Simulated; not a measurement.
# Timings for Nb15: LDA, r²SCAN and more

The system is a supercell of composition Nb15. A run at the r²SCAN level (15 atoms, 3×3×3 k mesh) needed 21 s, on 8 threads of an Intel Xeon Platinum 8259CL (Cascade Lake).

Cell: 15 atoms, edges of 6.617 Å, angles of 90°, 19.32 Å³ per atom. Single points with forces, run with an electronic-structure code. Settings: a 3×3×3 k mesh; no spin polarisation. Hardware for each run: 8 threads of an Intel Xeon Platinum 8259CL (Cascade Lake).

| Method | Basis | Gap (eV) | Largest force (eV/Å) | Wall time |
| --- | --- | --- | --- | --- |
| LDA | PAW (an earlier set), 420 eV | none | 0.178 | 9.0 s |
| PBEsol | PAW (an earlier set), 420 eV | none | 0.098 | 9.0 s |
| r²SCAN | PAW (an earlier set), 500 eV | none | 0.031 | 21 s |

No ratio to LDA is drawn for r²SCAN, since the runs differ in settings.

The r²SCAN run was launched with `dft run input.yaml --threads 8 --pin off --max-ram 18841MiB --backend cpu --events-out ev --progress --plain --runs-dir out`.

Each time is the wall time of a single run on a host shared with other jobs, which makes it rough. The program was a development build of December 2026, and later builds may differ in speed. Results belong to these settings; their convergence is not shown here.
